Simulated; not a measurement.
# C2H7ClGeSi2: results and run times by method

C2H7ClGeSi2 (SMILES C#[C][GeH2][SiH]([SiH3])Cl) has 13 atoms, and is taken here as neutral and with spin multiplicity 1. A run at the r²SCAN-D4/def2-SVP level (149 basis functions) finished in 2.3 s, on 4 threads of an Arm Neoverse V1. Every run below took under ten seconds.

Neighbour distances include: Ge–Si 2.36 Å, Ge–C 1.90 Å, Si–Cl 2.04 Å, Si–Si 2.33 Å. Single points, computed with an electronic-structure code. Each run used 4 threads of an Arm Neoverse V1.
- r²SCAN-D4 (def2-SVP, 149 functions; no search from other starts): 2.3 s; energy −3195.80090 hartree
- HF (STO-3G, 62 functions): 0.28 s; energy −3156.46171 hartree

No ratio is drawn from the two times, since the runs differ in settings.

The r²SCAN-D4/def2-SVP run was launched with `dft run input.yaml --threads 4 --pin off --max-ram 7830MiB --events-out events.jsonl --progress --plain --runs-dir runs`.

Each time is the wall time of a single run on a shared host, where other jobs can slow it. The times of the program are those of a development build of December 2026. Unless noted, its times include a search for a lower state from other starts. Results belong to these settings; their convergence is not shown here.
